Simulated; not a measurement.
# The cost of calculations on CH5GaSi

CH5GaSi has 8 atoms, and is taken here with a charge of +1 and with spin multiplicity 2. A run at the r²SCAN-D4/def2-SVP level (89 basis functions) needed 6.0 s, on 2 threads of an Intel Xeon at 2.5 GHz (Skylake/Cascade Lake). Every run below took under a minute.

Neighbour distances include: Ga–Si 2.67 Å, Ga–C 2.05 Å, Ga–H 1.62 Å, Si–H 1.50 Å. Single points, run with an electronic-structure code. Settings: unrestricted. Each one ran with 2 threads of an Intel Xeon at 2.5 GHz (Skylake/Cascade Lake).
- r²SCAN-D4 (def2-SVP, 89 functions; no search from other starts): 6.0 s; energy −2254.65271 hartree
- HF (STO-3G, 37 functions): 15 s; energy −2226.64387 hartree

No cost ratio is given, since the runs differ in settings. ⟨S²⟩ of the unrestricted determinant reaches 1.79, against 0.75 for a pure spin state.

The r²SCAN-D4/def2-SVP run was launched with `dft run input.yaml --threads 2 --pin off --max-ram 4350MiB --events-out events.jsonl --progress --plain --runs-dir runs`.

Times are wall-clock times, each measured once on a host shared with other jobs, which makes it rough. The times of the program are those of a development build of December 2026. Unless noted, its times include a search for a lower state from other starts. Results belong to these settings; their convergence is not shown here.
